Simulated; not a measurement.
# The cost of calculations on Lu2AlSi2

The system is a crystal of composition Lu2AlSi2. A run at the HSE06 level (5 atoms, 6×6×6 k mesh) needed 83 s, on 4 threads of an Intel Xeon Platinum 8488C (Sapphire Rapids). Every run below took under ten minutes.

Cell: 5 atoms, space group Immm, edges of 5.454 Å, angles of 136.8°, 117.4° and 79.1°, 19.14 Å³ per atom. Single points with forces, stress, populations and fields on a grid, computed with an electronic-structure code. Settings: no spin polarisation. Each run used 4 threads of an Intel Xeon Platinum 8488C (Sapphire Rapids).

| Method | Basis | k mesh | Gap (eV) | Pressure (GPa) | Largest force (eV/Å) | Wall time | Notes |
| --- | --- | --- | --- | --- | --- | --- | --- |
| PBE | PAW, 420 eV | 8×8×8 | none | 0.0 | 0.005 | 30 s | also bands on a path, DOS and Bader charges |
| r²SCAN | PAW, 500 eV | 8×8×8 | none | −1.3 | 0.035 | 6.8 s |  |
| HSE06 | PAW, 420 eV | 6×6×6 | none | 0.2 | 0.076 | 83 s |  |

No ratio to PBE is drawn for r²SCAN or HSE06, since the runs differ in settings.

Starting cell: 5 atoms, space group Immm, edges of 5.452 Å, angles of 136.9°, 117.4° and 79°, 19.07 Å³ per atom. Relaxations of cell and atoms, computed with an electronic-structure code. Settings: no spin polarisation.

| Method | Basis | k mesh | Relaxed volume (Å³/atom) | Gap (eV) | Wall time | Hardware |
| --- | --- | --- | --- | --- | --- | --- |
| LDA | PAW, 420 eV | 12×12×12 | 17.98 | none | 5.1 min | 1 thread, Intel Xeon 6975P-C (Granite Rapids) |
| r²SCAN | PAW (an earlier set), 500 eV | 6×6×6 | 18.90 | none | 67 s | 2 threads, Intel Xeon Platinum 8488C (Sapphire Rapids) |

No ratio is drawn from the two times, since the runs differ in hardware and settings.

Starting cell: 5 atoms, space group Immm, edges of 5.509 Å, angles of 137.2°, 117.1° and 79°, 19.62 Å³ per atom. Relaxation at fixed volume, computed with an electronic-structure code. Settings: plane waves to 420 eV with PAW; a 6×6×6 k mesh; no spin polarisation. HSE06 took 6.2 min on 4 threads of an Arm Neoverse V1. Result: no gap.

The HSE06 (single point) run was launched with `dft run input.yaml --threads 4 --pin off --max-ram 8192MiB --backend cpu --events-out ev --progress --plain --runs-dir out`.

Each time is the wall time of a single run on a shared host, where other jobs can slow it. The program was a development build of December 2026, and later builds may differ in speed. Results belong to these settings; their convergence is not shown here.
